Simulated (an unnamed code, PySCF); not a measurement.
Timings for CH4O2Se: r²SCAN and more

CH4O2Se (SMILES C[Se](=O)O) has 8 atoms, and is taken here as neutral and with spin multiplicity 1. A run at the r²SCAN-D4/def2-SVP level (94 basis functions) finished in 1.6 s in the unnamed code, on 2 threads of an Arm Neoverse V1.

Neighbour distances: Se–O 1.59 to 1.81 Å, C–Se 1.97 Å, O–H 0.96 Å, C–H 1.08 to 1.09 Å. Single points, computed with the unnamed code. Each run used 2 threads of an Arm Neoverse V1.

Method     Basis                    Energy (hartree)  Wall time  Notes
r²SCAN-D4  def2-SVP (94 functions)  −2591.90278       1.6 s      no search from other starts
HF         STO-3G (37 functions)    −2560.76499       0.18 s

No cost ratio is given, since the runs differ in settings.

Neighbour distances: Se–O 1.59 to 1.81 Å, C–Se 1.97 Å, O–H 0.96 Å, C–H 1.08 to 1.09 Å. Single point, run with PySCF 2.14.0. Settings: aug-cc-pVDZ (141 functions), PBE. Result: energy −2591.89548 hartree, HOMO–LUMO gap 4.23 eV, dipole 2.27 D.

The r²SCAN-D4/def2-SVP run was launched with:
    dft run input.yaml --threads 2 --pin off --max-ram 4350MiB --events-out events.jsonl --progress --plain --runs-dir runs

Each time is the wall time of a single run on a shared host, where other jobs can slow it. The times of the unnamed code are those of a development build of December 2026. Unless noted, its times include a search for a lower state from other starts. Results belong to these settings; their convergence is not shown here.
